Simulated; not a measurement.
# Timings for B2N2H4F4: r²SCAN and PBE0

B2N2H4F4 (SMILES F[B-]1(F)[NH2+][B-](F)(F)[NH2+]1) has 12 atoms, and is taken here as neutral and with spin multiplicity 3, which need not be its ground state. A run at the PBE0/def2-SVPD level (204 basis functions) took 47 s, on 2 threads of an Arm Neoverse V1.

Neighbour distances: B–F 1.36 Å, B–N 1.60 Å, N–H 1.02 Å. Single point, run with an electronic-structure code. Settings: def2-SVPD (204 functions); unrestricted. PBE0 took 47 s on 2 threads of an Arm Neoverse V1. Result: energy −560.08494 hartree.

Neighbour distances: B–F 1.36 Å, B–N 1.60 Å, N–H 1.02 Å. Single point, computed with an electronic-structure code. Settings: def2-SVP (132 functions); unrestricted; no search from other starts. r²SCAN-D4 took 7.8 s on 2 threads of an Arm Neoverse V1. Result: energy −560.35687 hartree.

The PBE0/def2-SVPD run was launched with `dft run input.yaml --threads 2 --pin off --max-ram 6090MiB --events-out events.jsonl --progress --plain --runs-dir runs`.

Each time is the wall time of a single run on a host shared with other jobs, which makes it rough. The times of the program are those of a development build of December 2026. Unless noted, its times include a search for a lower state from other starts. The results hold for the settings shown, and need not be converged.
